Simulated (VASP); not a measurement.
# K3CrMnO8: results and run times by method

The system is a crystal of composition K3CrMnO8. A run at the r²SCAN level (13 atoms, 4×4×4 k mesh) needed 22 min in VASP, with 1 MPI rank on an Intel Xeon Platinum 8559C (Emerald Rapids).

Cell: 13 atoms, space group R3m, edges of 7.949 Å, angles of 43.4°, 16.57 Å³ per atom. Single points with forces, stress and field gradients, computed with VASP 6.6.1. Settings: a 4×4×4 k mesh; no spin polarisation. Hardware for each run: 1 MPI rank on an Intel Xeon Platinum 8559C (Emerald Rapids).

| Method | Basis | Gap (eV) | Pressure (GPa) | Largest force (eV/Å) | Wall time |
| --- | --- | --- | --- | --- | --- |
| PBE | PAW (Cr_pv, K_sv, Mn_pv, O), 520 eV | 0.76 | −0.5 | 0.383 | 7.3 min |
| r²SCAN | PAW (Cr_pv, K_sv, Mn_pv, O), 580 eV | 0.87 | −3.8 | 0.727 | 22 min |

No cost ratio is given, since the runs differ in settings. The time of r²SCAN includes a first step with PBE, which took 6.8 min.

Each step of the r²SCAN run was launched with `mpirun -np 1 vasp_std > vasp.out`.

Times are wall-clock times, each measured once on a shared host, where other jobs can slow it. Gaps are read on the k mesh, which can miss the band edges. The results hold for the settings shown, and need not be converged.
